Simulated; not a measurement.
# Timings for Ti4GaAl3: PBEsol and r²SCAN

The system is a crystal of composition Ti4GaAl3. A relaxation of cell and atoms at the r²SCAN level (8 atoms, 10×10×10 k mesh) finished in 2.7 min, on 1 thread of an Arm Neoverse V2. Every run below took under five minutes.

Starting cell: 8 atoms, space group I4/mmm, edges of 5.612, 5.612 and 5.662 Å, angles of 119.7°, 119.7° and 90°, 15.90 Å³ per atom. Relaxation of cell and atoms, run with an electronic-structure code. Settings: plane waves to 500 eV with PAW; a 10×10×10 k mesh; no spin polarisation. r²SCAN took 2.7 min on 1 thread of an Arm Neoverse V2. Result: relaxed volume 15.88 Å³/atom, no gap.

Starting cell: 8 atoms, space group I4/mmm, edges of 5.580, 5.580 and 5.626 Å, angles of 119.7°, 119.7° and 90°, 15.61 Å³ per atom. Relaxation of cell and atoms, run with an electronic-structure code. Settings: plane waves to 420 eV with PAW; a 10×10×10 k mesh; no spin polarisation. PBEsol took 3.0 min on 1 thread of an Arm Neoverse N1. Result: relaxed volume 15.58 Å³/atom, no gap.

The r²SCAN run was launched with `dft run input.yaml --threads 1 --pin off --max-ram 2560MiB --backend cpu --events-out ev --progress --plain --runs-dir out`.

Each time is the wall time of a single run on a shared host, where other jobs can slow it. The times of the program are those of a development build of December 2026. Results belong to these settings; their convergence is not shown here.
